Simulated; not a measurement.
# The cost of calculations on CCl3NOTi

CCl3NOTi has 7 atoms, and is taken here as neutral and with spin multiplicity 3, which need not be its ground state. A run at the r²SCAN-D4/def2-SVP level (127 basis functions) took 12 s, on 2 threads of an Arm Neoverse V1.

Neighbour distances include: Ti–Cl 2.13 to 2.27 Å, Ti–O 1.77 Å, Ti–C 2.31 Å, C–O 1.25 Å. Single points, computed with an electronic-structure code. Settings: unrestricted. Each one ran with 2 threads of an Arm Neoverse V1.
- r²SCAN-D4 (def2-SVP, 127 functions; no search from other starts): 12 s; energy −2397.39275 hartree
- HF (STO-3G, 60 functions): 11 s; energy −2368.68518 hartree

No cost ratio is given, since the runs differ in settings.

The r²SCAN-D4/def2-SVP run was launched with `dft run input.yaml --threads 2 --pin off --max-ram 6090MiB --events-out events.jsonl --progress --plain --runs-dir runs`.

Times are wall-clock times, each measured once on a host shared with other jobs, which makes it rough. The times of the program are those of a development build of December 2026. Unless noted, its times include a search for a lower state from other starts. The results hold for the settings shown, and need not be converged.
